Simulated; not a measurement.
# The cost of calculations on C4H6O2S

C4H6O2S (SMILES CSC=CC(=O)O) has 13 atoms, and is taken here as neutral and with spin multiplicity 3, which need not be its ground state. A run at the PBE0/def2-SVPD level (201 basis functions) finished in 7.2 s, on 4 threads of an Arm Neoverse V1. Every run below took under ten seconds.

Neighbour distances include: C–S 1.73 to 1.81 Å, C–O 1.21 to 1.34 Å, C–C 1.35 to 1.47 Å, O–H 0.97 Å. Single point, computed with an electronic-structure code. Settings: def2-SVPD (201 functions); unrestricted. PBE0 took 7.2 s on 4 threads of an Arm Neoverse V1. Result: energy −703.75725 hartree.

Another geometry was used too. Neighbour distances include: C–S 1.73 to 1.82 Å, C–O 1.21 to 1.35 Å, C–C 1.34 to 1.46 Å, O–H 0.97 Å. Single point, run with an electronic-structure code. Settings: def2-SVP (132 functions); unrestricted; no search from other starts. r²SCAN-D4 took 3.3 s on 4 threads of an Arm Neoverse V1. Result: energy −704.02055 hartree.

The PBE0/def2-SVPD run was launched with `dft run input.yaml --threads 4 --pin off --max-ram 7830MiB --events-out events.jsonl --progress --plain --runs-dir runs`.

Times are wall-clock times, each measured once on a host shared with other jobs, which makes it rough. The times of the program are those of a development build of December 2026. Unless noted, its times include a search for a lower state from other starts. The results hold for the settings shown, and need not be converged.
